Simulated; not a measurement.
# How long does CCSD(T) take for C3H4F?

C3H4F (SMILES [CH2]C=CF) has 8 atoms, and is taken here as neutral and with spin multiplicity 2. A run at the CCSD(T)/def2-SVP level (76 basis functions) took 36 s, on 1 thread of an AMD EPYC (Zen 3). Every run below took under a minute.

Neighbour distances: C–F 1.35 Å, C–C 1.38 to 1.39 Å, C–H 1.08 to 1.09 Å. Single points, computed with an electronic-structure code. Settings: unrestricted. Each run used 1 thread of an AMD EPYC (Zen 3).
- PBE0 (def2-TZVPD, 187 functions; also forces): 22 s; energy −216.34605 hartree, dipole 1.33 D
- MP2 (def2-TZVPP, 180 functions; 4 frozen orbitals): 14 s; energy −216.10253 hartree, correlation energy −0.69367 hartree
- CCSD(T) (def2-SVP, 76 functions; 4 frozen orbitals): 36 s; energy −215.76238 hartree, correlation energy −0.60837 hartree

No ratio to PBE0/def2-TZVPD is drawn for MP2/def2-TZVPP or CCSD(T)/def2-SVP, since the runs differ in settings. ⟨S²⟩ of the unrestricted determinant reaches 0.96, against 0.75 for a pure spin state.

Another geometry was used too. Neighbour distances: C–F 1.34 Å, C–C 1.37 Å, C–H 1.07 to 1.08 Å. Single point, computed with an electronic-structure code. Settings: def2-SVP (76 functions); unrestricted; no search from other starts. r²SCAN-D4 took 7.5 s on 1 thread of an AMD EPYC (Zen 3). Result: energy −216.21925 hartree.

The CCSD(T)/def2-SVP run was launched with `dft run input.yaml --threads 1 --pin off --max-ram 2610MiB --events-out events.jsonl --progress --plain --runs-dir runs`.

Times are wall-clock times, each measured once on a host shared with other jobs, which makes it rough. The program was a development build of December 2026, and later builds may differ in speed. Unless noted, its times include a search for a lower state from other starts. The results hold for the settings shown, and need not be converged.
